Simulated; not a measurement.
# GeSiH2Cl at 2 levels of theory: results, times and hardware

GeSiH2Cl (SMILES [Si]1[Cl]->[GeH2]1) has 5 atoms, and is taken here as neutral and with spin multiplicity 2. A run at the r²SCAN-D4/def2-SVP level (78 basis functions) finished in 7.2 s, on 1 thread of an Intel Xeon at 2.5 GHz (Skylake/Cascade Lake). Every run below took under ten seconds.

Neighbour distances: Ge–Cl 2.40 Å, Ge–Si 2.43 Å, Si–Cl 2.36 Å, Ge–H 1.58 Å. Single points, computed with an electronic-structure code. Settings: unrestricted. Each run used 1 thread of an Intel Xeon at 2.5 GHz (Skylake/Cascade Lake).

| Method | Basis | Energy (hartree) | Wall time | Notes |
| --- | --- | --- | --- | --- |
| r²SCAN-D4 | def2-SVP (78 functions) | −2827.29965 | 7.2 s | no search from other starts |
| HF | STO-3G (38 functions) | −2793.06104 | 1.4 s |  |

No cost ratio is given, since the runs differ in settings.

The r²SCAN-D4/def2-SVP run was launched with `dft run input.yaml --threads 1 --pin off --max-ram 2610MiB --events-out events.jsonl --progress --plain --runs-dir runs`.

Times are wall-clock times, each measured once on a shared host, where other jobs can slow it. The program was a development build of December 2026, and later builds may differ in speed. Unless noted, its times include a search for a lower state from other starts. Results belong to these settings; their convergence is not shown here.
